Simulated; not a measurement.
# How long does CCSD(T) take for C4H8Br2?

C4H8Br2 (SMILES CC(Br)CCBr) has 14 atoms, and is taken here as neutral and with spin multiplicity 1. A run at the CCSD(T)/def2-TZVPP level (332 basis functions) took 13 s, on one NVIDIA H100 GPU and 2 threads of an AMD EPYC 7R13 (Zen 3).

Neighbour distances: C–Br 1.95 to 1.97 Å, C–C 1.51 Å, C–H 1.09 to 1.10 Å. Single points, computed with an electronic-structure code. Hardware for each run: one NVIDIA H100 GPU and 2 threads of an AMD EPYC 7R13 (Zen 3).

| Method | Basis | Energy (hartree) | Correlation energy (hartree) | HOMO–LUMO gap (eV) | Dipole (D) | Wall time | Notes |
| --- | --- | --- | --- | --- | --- | --- | --- |
| LDA | def2-TZVPP (332 functions) | −5297.02334 | – | 5.42 | – | 3.8 s |  |
| BLYP-D4 | def2-TZVPP (332 functions) | −5305.60736 | – | 5.48 | – | 2.0 s |  |
| B97M-V | def2-TZVPP (332 functions) | −5304.70811 | – | 6.27 | – | 3.3 s |  |
| r²SCAN-D4 | def2-TZVPP (332 functions) | −5305.50174 | – | 6.08 | 2.50 | 3.4 s | also forces |
| HSE06-D4 | def2-TZVPP (332 functions) | −5304.84757 | – | 7.07 | – | 3.8 s |  |
| PBE0-D4 | def2-TZVPP (332 functions) | −5304.84933 | – | 7.85 | – | 5.0 s |  |
| r²SCANh-D4 | def2-TZVPP (332 functions) | −5305.49583 | – | 6.93 | – | 2.8 s |  |
| PBE-QIDH | def2-TZVPP (332 functions) | −5304.20262 | – | – | – | 7.5 s | 22 frozen orbitals |
| MP2 | def2-QZVPP (646 functions) | −5303.07043 | −1.93414 | – | – | 7.5 s | 22 frozen orbitals |
| RPA@PBE | def2-TZVPP (332 functions) | −5302.94424 | −1.98268 | – | – | 7.0 s | 22 frozen orbitals |
| CCSD(T) | def2-TZVPP (332 functions) | −5302.38164 | −1.35103 | – | – | 13 s | 22 frozen orbitals |

No ratio to LDA/def2-TZVPP is drawn for the higher levels, because of different settings or a GPU on a shared host.

The CCSD(T)/def2-TZVPP run was launched with `dft run in.yaml --threads 2 --pin off --events-out ev --progress --plain --max-ram 32768MiB --backend cuda --devices 0, --max-vram 18GiB`.

Times are wall-clock times, each measured once on a shared host, where other jobs can slow it. Other jobs may have used the GPU too. The program was a development build of December 2026, and later builds may differ in speed. Unless noted, its times include a search for a lower state from other starts. The results hold for the settings shown, and need not be converged.
